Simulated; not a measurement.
# The cost of calculations on CoSi32

The system is a supercell of composition CoSi32 with a charge of +1 per cell. A run at the HSE06 level (33 atoms, 1×1×1 shifted k mesh) needed 23 s, on one NVIDIA H100 GPU and 2 threads of an AMD EPYC 7R13 (Zen 3), building on an earlier run. Every run below took under a minute.

Cell: 33 atoms, edges of 9.474 Å, angles of 109.5°, 19.84 Å³ per atom. Single points with forces, run with an electronic-structure code. Settings: a 1×1×1 shifted k mesh; spin-polarised; total moment held. Hardware for each run: one NVIDIA H100 GPU and 2 threads of an AMD EPYC 7R13 (Zen 3).

| Method | Basis | Gap (eV) | Largest force (eV/Å) | Net moment (μB) | Wall time | Notes |
| --- | --- | --- | --- | --- | --- | --- |
| PBE | PAW (an earlier set), 550 eV | 0.68 | 0.006 | 2.00 | 6.4 s |  |
| r²SCAN | PAW (an earlier set), 500 eV | 1.34 | 0.115 | 2.00 | 6.1 s |  |
| HSE06 | PAW (an earlier set), 420 eV | – | 0.229 | – | 23 s | started from an earlier run; also populations, field gradients and analysis of states |

No ratio to PBE is drawn for r²SCAN or HSE06, since the runs differ in settings. At one k point in this cell, the results of HSE06 may be off.

Each time is the wall time of a single run on a shared host, where other jobs can slow it. Other jobs may have used the GPU too. The times of the program are those of a development build of December 2026. With spin, its times can include a search for a lower state. Gaps lie between the cell's highest filled and lowest empty level on the k mesh. The 1×1×1 mesh is coarse, and a denser one would cost more. Some runs may not have reached the lowest state. Results belong to these settings; their convergence is not shown here.
